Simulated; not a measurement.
# C2H6GeOS at 8 levels of theory: results, times and hardware

C2H6GeOS has 11 atoms, and is taken here as neutral and with spin multiplicity 1. A run at the CCSD(T)/def2-TZVPP level (267 basis functions) needed 2.6 min, on 4 threads of an Intel Xeon Platinum 8488C (Sapphire Rapids). Every run below took under five minutes.

Neighbour distances include: Ge–S 2.69 Å, Ge–O 1.78 Å, Ge–C 1.97 Å, C–S 1.83 Å. Single points, run with an electronic-structure code. Each run used 4 threads of an Intel Xeon Platinum 8488C (Sapphire Rapids).

| Method | Basis | Energy (hartree) | Correlation energy (hartree) | HOMO–LUMO gap (eV) | Dipole (D) | Wall time | Notes |
| --- | --- | --- | --- | --- | --- | --- | --- |
| PBE-D4 | def2-TZVPP (267 functions) | −2629.66706 | – | 4.45 | 0.72 | 2.0 s | also forces |
| r²SCAN-D4 | def2-TZVPP (267 functions) | −2630.21311 | – | 4.94 | 0.74 | 3.3 s | also forces |
| B3LYP-D4 | def2-TZVPP (267 functions) | −2630.41086 | – | 6.10 | 0.66 | 4.4 s | also forces |
| PBE0-D4 | def2-TZVPP (267 functions) | −2629.76427 | – | 6.57 | – | 2.9 s |  |
| ωB97X-V | def2-TZVPP (267 functions) | −2630.03553 | – | 10.99 | – | 6.5 s |  |
| B2PLYP | def2-TZVPP (267 functions) | −2629.71312 | – | – | – | 5.5 s | 17 frozen orbitals |
| MP2 | def2-QZVPP (510 functions) | −2628.46681 | −1.33339 | – | – | 22 s | 17 frozen orbitals |
| CCSD(T) | def2-TZVPP (267 functions) | −2628.16383 | −1.09084 | – | – | 2.6 min | 17 frozen orbitals |

At the same numerical settings on the same kind of machine, r²SCAN-D4/def2-TZVPP took about 1.6 times as long as PBE-D4/def2-TZVPP, and B3LYP-D4/def2-TZVPP about 2.1 times. No ratio to PBE-D4/def2-TZVPP is drawn for the other higher levels, since the runs differ in settings.

The CCSD(T)/def2-TZVPP run was launched with `dft run in.yaml --threads 4 --pin off --events-out ev --progress --plain --max-ram 10444MiB`.

Each time is the wall time of a single run on a shared host, where other jobs can slow it. The program was a development build of December 2026, and later builds may differ in speed. Unless noted, its times include a search for a lower state from other starts. The results hold for the settings shown, and need not be converged.
